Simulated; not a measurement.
The cost of calculations on Si3H3ClF

Si3H3ClF (SMILES F[SiH2][Si+]=[SiH]Cl) has 8 atoms, and is taken here with a charge of +1 and with spin multiplicity 1. A run at the r²SCAN-D4/def2-SVP level (101 basis functions) finished in 1.2 s, on 2 threads of an Intel Xeon 6975P-C (Granite Rapids). Every run below took under ten seconds.

Neighbour distances: Si–Cl 2.01 Å, Si–Si 2.29 to 2.44 Å, Si–F 1.61 Å, Si–H 1.45 to 1.47 Å. Single points, computed with an electronic-structure code. Each run used 2 threads of an Intel Xeon 6975P-C (Granite Rapids).

Method     Basis                     Energy (hartree)  HOMO–LUMO gap (eV)  Wall time  Notes
r²SCAN-D4  def2-SVP (101 functions)  −1429.39779       1.43                1.2 s      no search from other starts
HF         STO-3G (44 functions)     −1410.98152       –                   0.18 s

No ratio is drawn from the two times, since the runs differ in settings.

The r²SCAN-D4/def2-SVP run was launched with:
    dft run input.yaml --threads 2 --pin off --max-ram 4350MiB --events-out events.jsonl --progress --plain --runs-dir runs

Each time is the wall time of a single run on a shared host, where other jobs can slow it. The program was a development build of December 2026, and later builds may differ in speed. Unless noted, its times include a search for a lower state from other starts. The results hold for the settings shown, and need not be converged.
